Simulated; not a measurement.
# What HF and r²SCAN cost for Si2NH6OF

Si2NH6OF (SMILES N[SiH2]F.O=[SiH2]) has 11 atoms, and is taken here as neutral and with spin multiplicity 1. A run at the r²SCAN-D4/def2-SVP level (108 basis functions) finished in 2.9 s, on 2 threads of an Arm Neoverse V1.

Neighbour distances include: Si–F 1.62 Å, Si–O 1.51 Å, Si–N 1.70 Å, Si–H 1.45 to 1.46 Å. No bond of normal length joins SiNH4F and SiH2O, which come within 1.99 Å. Single points, computed with an electronic-structure code. Hardware for each run: 2 threads of an Arm Neoverse V1.
- r²SCAN-D4 (def2-SVP, 108 functions; no search from other starts): 2.9 s; energy −811.94845 hartree
- HF (STO-3G, 39 functions): 0.26 s; energy −800.24699 hartree

No cost ratio is given, since the runs differ in settings.

The r²SCAN-D4/def2-SVP run was launched with `dft run input.yaml --threads 2 --pin off --max-ram 4350MiB --events-out events.jsonl --progress --plain --runs-dir runs`.

Each time is the wall time of a single run on a host shared with other jobs, which makes it rough. The times of the program are those of a development build of December 2026. Unless noted, its times include a search for a lower state from other starts. Results belong to these settings; their convergence is not shown here.
